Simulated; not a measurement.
How long does CCSD(T) take for C2H9AlO?

C2H9AlO has 13 atoms, and is taken here as neutral and with spin multiplicity 1. A run at the CCSD(T)/def2-TZVPP level (261 basis functions) finished in 96 s, on 4 threads of a virtual AMD Turin.

Neighbour distances include: Al–O 2.03 Å, Al–C 1.98 Å, C–C 1.53 Å, Al–H 1.60 to 1.61 Å. The geometry need not be a minimum. Single points, computed with an electronic-structure code. Hardware for each run: 4 threads of a virtual AMD Turin.

Method     Basis                       Energy (hartree)  Correlation energy (hartree)  HOMO–LUMO gap (eV)  Wall time  Notes
BLYP-D4    def2-TZVPP (261 functions)  −399.30649        –                             –                   2.3 s
PBE-D4     def2-TZVPP (261 functions)  −399.02217        –                             –                   2.0 s
B97M-V     def2-TZVPP (261 functions)  −399.28766        –                             –                   6.5 s
r²SCAN-D4  def2-TZVPP (261 functions)  −399.24363        –                             –                   3.2 s
HF         STO-3G (33 functions)       −392.91030        –                             –                   0.20 s
B3LYP-D4   def2-TZVPP (261 functions)  −399.40903        –                             –                   2.3 s
PBE0-D4    def2-TZVPP (261 functions)  −399.06645        –                             6.35                2.8 s
ωB97M-V    def2-TZVPP (261 functions)  −399.25738        –                             –                   6.5 s
PBE-QIDH   def2-TZVPP (261 functions)  −398.95557        –                             –                   6.0 s      8 frozen orbitals
MP2        def2-QZVPP (511 functions)  −398.61014        −0.76065                      –                   20 s       8 frozen orbitals
RPA@PBE    def2-TZVPP (261 functions)  −399.00297        −1.21230                      –                   3.7 s      8 frozen orbitals
CCSD(T)    def2-TZVPP (261 functions)  −398.61897        −0.78448                      –                   96 s       8 frozen orbitals

At the same numerical settings on the same kind of machine, PBE-QIDH/def2-TZVPP took about 3.1 times as long as PBE-D4/def2-TZVPP, RPA@PBE/def2-TZVPP about 1.9 times and CCSD(T)/def2-TZVPP about 49 times. No ratio to PBE-D4/def2-TZVPP is drawn for MP2/def2-QZVPP, since the runs differ in settings.

The CCSD(T)/def2-TZVPP run was launched with:
    dft run in.yaml --threads 4 --pin off --events-out ev --progress --plain --max-ram 9574MiB

Times are wall-clock times, each measured once on a host shared with other jobs, which makes it rough. The program was a development build of December 2026, and later builds may differ in speed. Unless noted, its times include a search for a lower state from other starts. Results belong to these settings; their convergence is not shown here.
